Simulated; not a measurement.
Timings for C4H11F3InN: PBE, PBE0 and more

C4H11F3InN has 20 atoms, and is taken here as neutral and with spin multiplicity 3, which need not be its ground state. A run at the PBE0-D4/def2-TZVP level (364 basis functions) took 81 s, on 4 threads of an Arm Neoverse V1. Every run below took under five minutes.

Neighbour distances include: In–F 1.97 Å, In–N 2.26 Å, C–N 1.47 to 1.49 Å, C–C 1.52 Å. Single points, computed with an electronic-structure code. Settings: def2-TZVP (364 functions); unrestricted; no search from other starts; core potential. Hardware for each run: 4 threads of an Arm Neoverse V1.

Method     Energy (hartree)  Wall time  Notes
PBE-D4     −703.05839        43 s       started from an earlier run
r²SCAN-D4  −703.43100        89 s       started from an earlier run
PBE0-D4    −703.05234        81 s

No ratio to PBE-D4 is drawn for r²SCAN-D4 or PBE0-D4, because of different settings or a start from an earlier run.

The PBE0-D4 run was launched with:
    dft run in.yaml --threads 4 --pin off --events-out ev --progress --plain --max-ram 6963MiB

Each time is the wall time of a single run on a shared host, where other jobs can slow it. The program was a development build of December 2026, and later builds may differ in speed. The results hold for the settings shown, and need not be converged.
